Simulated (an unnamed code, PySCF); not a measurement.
# Timings for C3H12Si3: r²SCAN and more

C3H12Si3 (SMILES [SiH3][SiH]([SiH3])C1CC1) has 18 atoms, and is taken here as neutral and with spin multiplicity 1.

Neighbour distances include: Si–Si 2.32 Å, Si–C 1.89 Å, C–C 1.49 to 1.50 Å, Si–H 1.47 to 1.48 Å. Single points, run with the unnamed code. Each one ran with 2 threads of an Intel Xeon at 2.7 GHz.
- r²SCAN-D4 (def2-SVP, 156 functions; no search from other starts): 3.0 s; energy −989.46039 hartree
- HF (STO-3G, 54 functions): 0.45 s; energy −976.02167 hartree

No ratio is drawn from the two times, since the runs differ in settings.

Another geometry was used too. Neighbour distances include: Si–Si 2.32 Å, Si–C 1.90 Å, C–C 1.49 to 1.50 Å, Si–H 1.47 to 1.48 Å. TDDFT calculation with polarisability and fields on a grid, computed with PySCF 2.14.0 (with in-house routines). Settings: def2-SVPD (228 functions); density fitting; PBE0 (6 singlets and 2 triplets). Result: lowest singlet excitation 6.36 eV, HOMO–LUMO gap 7.37 eV.

The r²SCAN-D4/def2-SVP run was launched with `dft run input.yaml --threads 2 --pin off --max-ram 5220MiB --events-out events.jsonl --progress --plain --runs-dir runs`.

Each time is the wall time of a single run on a host shared with other jobs, which makes it rough. The times of the unnamed code are those of a development build of December 2026. Unless noted, its times include a search for a lower state from other starts. The results hold for the settings shown, and need not be converged.
